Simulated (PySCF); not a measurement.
# What PBE and PBE0 cost for C5H9NOS

C5H9NOS (SMILES CC(C#N)CS(C)=O) has 17 atoms, and is taken here as neutral and with spin multiplicity 1. An NMR calculation at the PBE0/pcSseg-1 level (188 basis functions) needed 29 s in PySCF, on 1 thread of an Intel Xeon 6975P-C (Granite Rapids).

Neighbour distances include: S–O 1.46 Å, C–S 1.85 to 1.87 Å, C–N 1.14 Å, C–C 1.45 to 1.53 Å. NMR calculations, computed with PySCF 2.14.0 (with in-house routines). Settings: density fitting. Each run used 1 thread of an Intel Xeon 6975P-C (Granite Rapids).
- PBE (def2-SVP, 161 functions; continuum solvent, acetonitrile; also field gradients and a triplet excitation): 30 s; mean C shielding 138.6 ppm, mean H shielding 29.45 ppm, HOMO–LUMO gap 4.92 eV
- PBE0 (pcSseg-1, 188 functions; also field gradients and fields on a grid): 29 s; mean C shielding 130.2 ppm, mean H shielding 29.55 ppm, HOMO–LUMO gap 7.27 eV
- ωB97X (STO-3G, 53 functions): 5.6 s; mean C shielding 195.1 ppm, mean H shielding 31.60 ppm, HOMO–LUMO gap 11.41 eV

No ratio to PBE/def2-SVP is drawn for PBE0/pcSseg-1 or ωB97X/STO-3G, since the runs differ in settings.

Times are wall-clock times, each measured once on a host shared with other jobs, which makes it rough. The results hold for the settings shown, and need not be converged.
